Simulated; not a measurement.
CH2BCl2: results and run times by method

CH2BCl2 has 6 atoms, and is taken here with a charge of +1 and with spin multiplicity 1. A run at the CCSD(T)/def2-TZVPP level (174 basis functions) needed 42 s, on 2 threads of an Arm Neoverse V1. Every run below took under a minute.

Neighbour distances: C–Cl 1.60 Å, B–Cl 1.65 Å, C–H 1.31 Å, B–H 1.18 to 1.42 Å. Single points, run with an electronic-structure code. Settings: def2-TZVPP (174 functions). Hardware for each run: 2 threads of an Arm Neoverse V1.

Method     Energy (hartree)  Correlation energy (hartree)  HOMO–LUMO gap (eV)  Wall time  Notes
PBE-D4     −983.70312        –                             –                   2.1 s
r²SCAN-D4  −984.05973        –                             –                   4.7 s
B3LYP-D4   −984.19993        –                             –                   2.7 s
PBE0-D4    −983.76954        –                             4.16                3.2 s
ωB97M-V    −984.07838        –                             –                   8.5 s
CCSD(T)    −983.02514        −0.70539                      –                   42 s       12 frozen orbitals

On like hardware and at like settings, r²SCAN-D4 took about 2.2 times as long as PBE-D4, ωB97M-V about 4.0 times and CCSD(T) about 20 times.

The CCSD(T) run was launched with:
    dft run in.yaml --threads 2 --pin off --events-out ev --progress --plain --max-ram 4352MiB

Each time is the wall time of a single run on a shared host, where other jobs can slow it. The times of the program are those of a development build of December 2026. Unless noted, its times include a search for a lower state from other starts. The results hold for the settings shown, and need not be converged.
